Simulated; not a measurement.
# The cost of calculations on Si2H6SF

Si2H6SF (SMILES F[SiH2][SH+][SiH3]) has 10 atoms, and is taken here with a charge of +1 and with spin multiplicity 1. A run at the CCSD(T)/def2-SVP level (98 basis functions) needed 8.4 s, on 1 thread of an Intel Xeon Platinum 8488C (Sapphire Rapids).

Neighbour distances: Si–S 2.28 to 2.30 Å, Si–F 1.60 Å, S–H 1.35 Å, Si–H 1.47 Å. Single points, run with an electronic-structure code. Each run used 1 thread of an Intel Xeon Platinum 8488C (Sapphire Rapids).

| Method | Basis | Energy (hartree) | Correlation energy (hartree) | HOMO–LUMO gap (eV) | Wall time | Notes |
| --- | --- | --- | --- | --- | --- | --- |
| PBE0 | def2-TZVPD (226 functions) | −1080.03059 | – | 8.46 | 18 s | also forces |
| MP2 | def2-TZVPP (241 functions) | −1078.91893 | −0.66819 | – | 10 s | 16 frozen orbitals |
| CCSD(T) | def2-SVP (98 functions) | −1078.34789 | −0.58201 | – | 8.4 s | 16 frozen orbitals |

No ratio to PBE0/def2-TZVPD is drawn for MP2/def2-TZVPP or CCSD(T)/def2-SVP, since the runs differ in settings.

Another geometry was used too. Neighbour distances: Si–S 2.28 to 2.33 Å, Si–F 1.60 Å, S–H 1.33 Å, Si–H 1.44 to 1.46 Å. Single point, run with an electronic-structure code. Settings: def2-SVP (98 functions); no search from other starts. r²SCAN-D4 took 2.3 s on 1 thread of an Intel Xeon Platinum 8488C (Sapphire Rapids). Result: energy −1079.90952 hartree.

The CCSD(T)/def2-SVP run was launched with `dft run input.yaml --threads 1 --pin off --max-ram 2610MiB --events-out events.jsonl --progress --plain --runs-dir runs`.

Times are wall-clock times, each measured once on a shared host, where other jobs can slow it. The times of the program are those of a development build of December 2026. Unless noted, its times include a search for a lower state from other starts. The results hold for the settings shown, and need not be converged.
